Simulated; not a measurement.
P3H at 11 levels of theory: results, times and hardware

P3H has 4 atoms, and is taken here as neutral and with spin multiplicity 3, which need not be its ground state. A run at the CCSDT(Q)/cc-pVDZ level (59 basis functions) needed 2.5 min, on 1 thread of an Arm Neoverse V1.

Neighbour distances: P–P 2.05 to 2.10 Å, P–H 1.43 Å. Single points, run with an electronic-structure code. Settings: cc-pVDZ (59 functions); unrestricted. Hardware for each run: 1 thread of an Arm Neoverse V1.

Method    Energy (hartree)  Correlation energy (hartree)  Wall time  Notes
PBE       −1024.13452       –                             6.5 s
r²SCAN    −1024.52805       –                             6.5 s
HF        −1022.77689       –                             1.0 s
B3LYP     −1024.65344       –                             3.5 s
PBE0      −1024.21785       –                             3.7 s
ωB97M-V   −1024.53675       –                             18 s
B2PLYP    −1024.20329       –                             4.0 s      15 frozen orbitals
RPA@PBE   −1023.28082       −0.55118                      12 s       15 frozen orbitals
CCSD(T)   −1023.12836       −0.35147                      27 s       15 frozen orbitals
CCSDT(Q)  −1023.13267       −0.35577                      2.5 min    15 frozen orbitals

No ratio to PBE is drawn for the higher levels, because of searches for a lower state. ⟨S²⟩ of the unrestricted determinant reaches 2.44, against 2.00 for a pure spin state. CCSDT(Q) lies 4.31 millihartree below CCSD(T). The T1 diagnostic reaches 0.051, so coupled cluster is less dependable here than usual.

Another geometry was used too. Neighbour distances: P–P 2.06 to 2.13 Å, P–H 1.38 Å. The geometry need not be a minimum. Single points, run with an electronic-structure code. Settings: cc-pVDZ (59 functions); unrestricted. Hardware for each run: 1 thread of an Arm Neoverse V1.

Method  Energy (hartree)  Correlation energy (hartree)  Wall time  Notes
PBE     −1024.13272       –                             3.0 s
MP2     −1023.05793       −0.28125                      1.2 s      15 frozen orbitals

No ratio is drawn from the two times, because of searches for a lower state. ⟨S²⟩ of the unrestricted determinant reaches 2.46, against 2.00 for a pure spin state.

The CCSDT(Q) run was launched with:
    dft run in.yaml --threads 1 --pin off --events-out ev --progress --plain --max-ram 2393MiB

Times are wall-clock times, each measured once on a shared host, where other jobs can slow it. The times of the program are those of a development build of December 2026. Unless noted, its times include a search for a lower state from other starts. Results belong to these settings; their convergence is not shown here.
